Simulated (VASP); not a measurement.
# Ge at 3 levels of theory: results, times and hardware

The system is a periodic cell of composition Ge with a charge of +0.128149 per cell. A run at the r²SCAN level (2 atoms, 24×24×24 k mesh) took 61 min in VASP, with 1 MPI rank on an AMD EPYC (Zen 5).

Cell: 2 atoms, edges of 4.001 Å, angles of 60°, 22.64 Å³ per atom. Single points with forces and stress, computed with VASP 6.6.1. Settings: a 24×24×24 k mesh; no spin polarisation.
- LDA (plane waves to 500 eV with PAW (Ge_d)): 12 min with 1 MPI rank on an Intel Xeon; no gap, largest force 0.179 eV/Å
- PBEsol (plane waves to 500 eV with PAW (Ge_d)): 14 min with 1 MPI rank on an Intel Xeon; no gap, largest force 0.181 eV/Å
- r²SCAN (plane waves to 550 eV with PAW (Ge_d); also fields on a grid): 61 min with 1 MPI rank on an AMD EPYC (Zen 5); no gap, largest force 0.186 eV/Å

No ratio to LDA is drawn for r²SCAN, since the runs differ in hardware and settings. The time of r²SCAN includes a first step with PBE, which took 14 min.

Each step of the r²SCAN run was launched with `mpirun -np 1 vasp_std > vasp.out`.

Times are wall-clock times, each measured once on a shared host, where other jobs can slow it. Results belong to these settings; their convergence is not shown here.
